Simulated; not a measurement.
# How long does CCSD(T) take for C2H5NO2Si?

C2H5NO2Si (SMILES N[SiH]1OC=CO1) has 11 atoms, and is taken here as neutral and with spin multiplicity 1. A run at the CCSD(T)/def2-SVP level (113 basis functions) needed 20 s, on 2 threads of an AMD EPYC 7R43 (Zen 3). Every run below took under a minute.

Neighbour distances include: Si–O 1.70 Å, Si–N 1.69 Å, C–O 1.38 Å, C–C 1.35 Å. Single points, computed with an electronic-structure code. Each run used 2 threads of an AMD EPYC 7R43 (Zen 3).

| Method | Basis | Energy (hartree) | Correlation energy (hartree) | Wall time | Notes |
| --- | --- | --- | --- | --- | --- |
| MP2 | def2-TZVPP (267 functions) | −573.08434 | −1.10559 | 13 s | 10 frozen orbitals |
| CCSD(T) | def2-SVP (113 functions) | −572.47017 | −0.94780 | 20 s | 10 frozen orbitals |

No cost ratio is given, since the runs differ in settings.

Another geometry was used too. Neighbour distances include: Si–O 1.66 Å, Si–N 1.71 Å, C–O 1.37 Å, C–C 1.33 Å. Single point, run with an electronic-structure code. Settings: def2-SVP (113 functions); no search from other starts. r²SCAN-D4 took 3.6 s on 2 threads of an AMD EPYC 7R43 (Zen 3). Result: energy −573.50436 hartree.

The CCSD(T)/def2-SVP run was launched with `dft run input.yaml --threads 2 --pin off --max-ram 4350MiB --events-out events.jsonl --progress --plain --runs-dir runs`.

Times are wall-clock times, each measured once on a host shared with other jobs, which makes it rough. The program was a development build of December 2026, and later builds may differ in speed. Unless noted, its times include a search for a lower state from other starts. Results belong to these settings; their convergence is not shown here.
